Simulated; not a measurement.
# What PBE and r²SCAN cost for BiCl3

The system is a crystal of composition BiCl3. A relaxation of cell and atoms at the r²SCAN level (8 atoms, 6×6×2 k mesh) took 97 s, on 1 thread of a virtual AMD Turin (Zen 5).

Starting cell: 8 atoms, space group P6_3/mmc, edges of 5.380, 5.380 and 9.399 Å, angles of 90°, 90° and 120°, 29.45 Å³ per atom. Relaxations of cell and atoms, computed with an electronic-structure code. Settings: a 6×6×2 k mesh; no spin polarisation.
- PBE (plane waves to 420 eV with PAW): 61 s on 1 thread of an Arm Neoverse V1; relaxed volume 24.17 Å³/atom, gap 1.89 eV
- r²SCAN (plane waves to 500 eV with PAW): 97 s on 1 thread of a virtual AMD Turin (Zen 5); relaxed volume 23.63 Å³/atom, gap 2.27 eV

No ratio is drawn from the two times, since the runs differ in hardware and settings.

The r²SCAN run was launched with `dft run input.yaml --threads 1 --pin off --max-ram 3072MiB --backend cpu --events-out ev --progress --plain --runs-dir out`.

Each time is the wall time of a single run on a host shared with other jobs, which makes it rough. The program was a development build of December 2026, and later builds may differ in speed. Gaps are read on the k mesh, which can miss the band edges. Results belong to these settings; their convergence is not shown here.
